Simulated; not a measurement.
# What HF and r²SCAN cost for C2H2AlLi

C2H2AlLi (SMILES [LiH-][Al+][C]#C) has 6 atoms, and is taken here as neutral and with spin multiplicity 1. A run at the r²SCAN-D4/def2-SVP level (65 basis functions) finished in 1.1 s, on 2 threads of an Arm Neoverse V1. Every run below took under ten seconds.

Neighbour distances include: Al–C 1.97 Å, Li–Al 2.60 Å, C–C 1.22 Å, C–H 1.06 Å. Single points, computed with an electronic-structure code. Each one ran with 2 threads of an Arm Neoverse V1.

| Method | Basis | Energy (hartree) | Wall time | Notes |
| --- | --- | --- | --- | --- |
| r²SCAN-D4 | def2-SVP (65 functions) | −326.99529 | 1.1 s | no search from other starts |
| HF | STO-3G (26 functions) | −322.22211 | 0.08 s |  |

No ratio is drawn from the two times, since the runs differ in settings.

The r²SCAN-D4/def2-SVP run was launched with `dft run input.yaml --threads 2 --pin off --max-ram 4350MiB --events-out events.jsonl --progress --plain --runs-dir runs`.

Each time is the wall time of a single run on a shared host, where other jobs can slow it. The times of the program are those of a development build of December 2026. Unless noted, its times include a search for a lower state from other starts. The results hold for the settings shown, and need not be converged.
